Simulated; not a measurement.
# HfTiO4 at 5 levels of theory: results, times and hardware

The system is a crystal of composition HfTiO4. A run at the HSE06 level (6 atoms, 6×6×6 k mesh) took 89 s, on one NVIDIA H100 GPU and 2 threads of an AMD EPYC 7R13 (Zen 3).

Cell: 6 atoms, space group R-3m, edges of 5.979 Å, angles of 34.1°, 10.00 Å³ per atom. Single points with forces, stress and bands on a path, computed with an electronic-structure code. Settings: no spin polarisation.

| Method | Basis | k mesh | Gap (eV) | Pressure (GPa) | Largest force (eV/Å) | Wall time | Hardware | Notes |
| --- | --- | --- | --- | --- | --- | --- | --- | --- |
| PBE | PAW, 420 eV | 8×8×8 | 1.53 | 6.0 | 0.056 | 4.6 s | 2 threads, AMD EPYC 7R13 (Zen 3) |  |
| r²SCAN | PAW, 500 eV | 8×8×8 | 1.89 | 0.0 | 0.001 | 8.8 s | 2 threads, AMD EPYC 7R13 (Zen 3) |  |
| HSE06 | PAW, 420 eV | 6×6×6 | 3.07 | −2.0 | 0.123 | 89 s | 1 × NVIDIA H100 + 2 threads, AMD EPYC 7R13 (Zen 3) |  |
| PBE0 | PAW, 420 eV | 6×6×6 | 3.80 | −2.0 | 0.131 | 1.8 min | 1 × NVIDIA H100 + 2 threads, AMD EPYC 7R13 (Zen 3) | also fields on a grid |

No ratio to PBE is drawn for r²SCAN, HSE06 or PBE0, since the runs differ in hardware or settings.

Starting cell: 6 atoms, space group R-3m, edges of 6.022 Å, angles of 34.2°, 10.23 Å³ per atom. Relaxations of cell and atoms, computed with an electronic-structure code. Settings: an 8×8×8 k mesh; no spin polarisation. Each run used 2 threads of an AMD EPYC 7R13 (Zen 3).

| Method | Basis | Relaxed volume (Å³/atom) | Gap (eV) | Wall time | Notes |
| --- | --- | --- | --- | --- | --- |
| PBEsol | PAW, 420 eV | 9.90 | 1.50 | 21 s |  |
| r²SCAN | PAW, 500 eV | 10.00 | 1.89 | 35 s | also fields on a grid |

No ratio is drawn from the two times, since the runs differ in settings.

The r²SCAN (relaxation) run was launched with `dft run input.yaml --threads 2 --pin off --max-ram 29491MiB --backend cpu --events-out ev --progress --plain --runs-dir out`.

Each time is the wall time of a single run on a host shared with other jobs, which makes it rough. Other jobs may have used the GPU too. The program was a development build of December 2026, and later builds may differ in speed. Gaps are read on the k mesh, which can miss the band edges. The results hold for the settings shown, and need not be converged.
